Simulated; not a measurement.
# ZrTe2 at 3 levels of theory: results, times and hardware

ZrTe2 has 3 atoms, and is taken here with a charge of +1 and with spin multiplicity 2. A run at the PBE0-D4/def2-TZVP level (140 basis functions) finished in 4.7 s, on 4 threads of an Arm Neoverse V1, building on an earlier run. Every run below took under ten seconds.

Neighbour distances: Zr–Te 2.57 Å. Single points, run with an electronic-structure code. Settings: def2-TZVP (140 functions); unrestricted; no search from other starts; core potential; started from an earlier run. Hardware for each run: 4 threads of an Arm Neoverse V1.
- PBE-D4: 3.1 s; energy −582.90375 hartree
- r²SCAN-D4: 7.5 s; energy −583.12265 hartree
- PBE0-D4: 4.7 s; energy −582.89830 hartree

No ratio to PBE-D4 is drawn for r²SCAN-D4 or PBE0-D4, because of a start from an earlier run.

The PBE0-D4 run was launched with `dft run in.yaml --threads 4 --pin off --events-out ev --progress --plain --max-ram 3916MiB`.

Each time is the wall time of a single run on a host shared with other jobs, which makes it rough. The program was a development build of December 2026, and later builds may differ in speed. Results belong to these settings; their convergence is not shown here.
